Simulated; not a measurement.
# What PBE and PBE0 cost for Sn2H6O

Sn2H6O has 9 atoms, and is taken here as neutral and with spin multiplicity 3, which need not be its ground state. A run at the PBE0-D4/def2-TZVP level (167 basis functions) finished in 8.0 s, on 4 threads of an Arm Neoverse V2.

Neighbour distances: Sn–O 1.98 Å, Sn–H 1.71 to 1.72 Å. Single points, computed with an electronic-structure code. Settings: def2-TZVP (167 functions); unrestricted; no search from other starts; core potential. Hardware for each run: 4 threads of an Arm Neoverse V2.

| Method | Energy (hartree) | Wall time | Notes |
| --- | --- | --- | --- |
| PBE-D4 | −507.17922 | 2.7 s | started from an earlier run |
| r²SCAN-D4 | −507.39029 | 6.0 s | started from an earlier run |
| PBE0-D4 | −507.19151 | 8.0 s |  |

No ratio to PBE-D4 is drawn for r²SCAN-D4 or PBE0-D4, because of different settings or a start from an earlier run.

The PBE0-D4 run was launched with `dft run in.yaml --threads 4 --pin off --events-out ev --progress --plain --max-ram 3916MiB`.

Times are wall-clock times, each measured once on a host shared with other jobs, which makes it rough. The times of the program are those of a development build of December 2026. Results belong to these settings; their convergence is not shown here.
